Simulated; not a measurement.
# The cost of calculations on Zr6

Zr6 has 6 atoms, and is taken here as neutral and with spin multiplicity 3, which need not be its ground state. A run at the PBE0-D4/def2-TZVPD level (240 basis functions) finished in 52 s, on 4 threads of an AMD EPYC 9R45 (Zen 5). Every run below took under a minute.

Neighbour distances: Zr–Zr 2.78 to 2.96 Å. Single points, computed with an electronic-structure code. Settings: def2-TZVPD (240 functions); unrestricted; no search from other starts; core potential. Hardware for each run: 4 threads of an AMD EPYC 9R45 (Zen 5).

| Method | Energy (hartree) | Wall time | Notes |
| --- | --- | --- | --- |
| PBE-D4 | −282.24786 | 15 s | started from an earlier run |
| r²SCAN-D4 | −282.21505 | 37 s | started from an earlier run |
| PBE0-D4 | −281.99654 | 52 s |  |

No ratio to PBE-D4 is drawn for r²SCAN-D4 or PBE0-D4, because of different settings or a start from an earlier run. ⟨S²⟩ of the unrestricted determinant reaches 3.08, against 2.00 for a pure spin state.

The PBE0-D4 run was launched with `dft run in.yaml --threads 4 --pin off --events-out ev --progress --plain --max-ram 4787MiB`.

Each time is the wall time of a single run on a host shared with other jobs, which makes it rough. The times of the program are those of a development build of December 2026. Results belong to these settings; their convergence is not shown here.
